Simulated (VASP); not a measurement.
# How long does r²SCAN take for Eu3TaO6?

The system is a crystal of composition Eu3TaO6. A run at the r²SCAN+U level (10 atoms, 4×4×4 k mesh) finished in 61 min in VASP, with 4 MPI ranks on an Intel Xeon Platinum 8259CL (Cascade Lake).

Cell: 10 atoms, space group Fm-3m, edges of 5.875 Å, angles of 60°, 14.34 Å³ per atom. Single points with populations, run with VASP 6.6.1. Settings: a 4×4×4 k mesh; spin-polarised.

| Method | Basis | Gap (eV) | Pressure (GPa) | Net moment (μB) | Wall time | Hardware | Notes |
| --- | --- | --- | --- | --- | --- | --- | --- |
| LDA+U | PAW (Eu, O, Ta_pv), 600 eV | none | 0.6 | 6.03 | 33 min | 1 MPI rank, AMD EPYC (Zen 5) | U = 3 eV on Eu, 3 eV on Ta |
| PBEsol+U | PAW (Eu, O, Ta_pv), 600 eV | none | 6.6 | 8.00 | 12 min | 1 MPI rank, AMD EPYC (Zen 5) | U = 6 eV on Eu, 6 eV on Ta |
| r²SCAN+U | PAW (Eu, O, Ta_pv), 800 eV | 1.83 | 8.5 | 6.00 | 61 min | 4 MPI ranks, Intel Xeon Platinum 8259CL (Cascade Lake) | U = 4 eV on Eu, 4 eV on Ta |

No ratio to LDA+U is drawn for r²SCAN+U, since the runs differ in hardware and settings. The time of r²SCAN+U includes a first step with PBE, which took 46 min.

Each step of the r²SCAN+U run was launched with `mpirun -np 4 vasp_std > vasp.out`.

Times are wall-clock times, each measured once on a shared host, where other jobs can slow it. Gaps are read on the k mesh, which can miss the band edges. The results hold for the settings shown, and need not be converged.
